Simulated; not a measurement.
CH4AuInO: results and run times by method

CH4AuInO has 8 atoms, and is taken here as neutral and with spin multiplicity 1. A run at the CCSD(T)/def2-SVP level (106 basis functions) finished in 26 s, on 2 threads of an Intel Xeon at 2.7 GHz.

Neighbour distances include: Au–In 2.93 Å, Au–O 2.16 Å, Au–C 2.02 Å, In–O 2.17 Å. Single points, computed with an electronic-structure code. Settings: core potential. Each one ran with 2 threads of an Intel Xeon at 2.7 GHz.

Method   Basis                       Energy (hartree)  Correlation energy (hartree)  HOMO–LUMO gap (eV)  Dipole (D)  Wall time  Notes
PBE0     def2-TZVPD (212 functions)  −441.59490        –                             4.76                3.54        9.0 s      also forces
MP2      def2-TZVPP (224 functions)  −440.52417        −1.36691                      –                   –           7.2 s      6 frozen orbitals
CCSD(T)  def2-SVP (106 functions)    −439.83256        −0.82966                      –                   –           26 s       6 frozen orbitals

No ratio to PBE0/def2-TZVPD is drawn for MP2/def2-TZVPP or CCSD(T)/def2-SVP, since the runs differ in settings.

The CCSD(T)/def2-SVP run was launched with:
    dft run input.yaml --threads 2 --pin off --max-ram 4350MiB --events-out events.jsonl --progress --plain --runs-dir runs

Times are wall-clock times, each measured once on a shared host, where other jobs can slow it. The program was a development build of December 2026, and later builds may differ in speed. Unless noted, its times include a search for a lower state from other starts. Results belong to these settings; their convergence is not shown here.
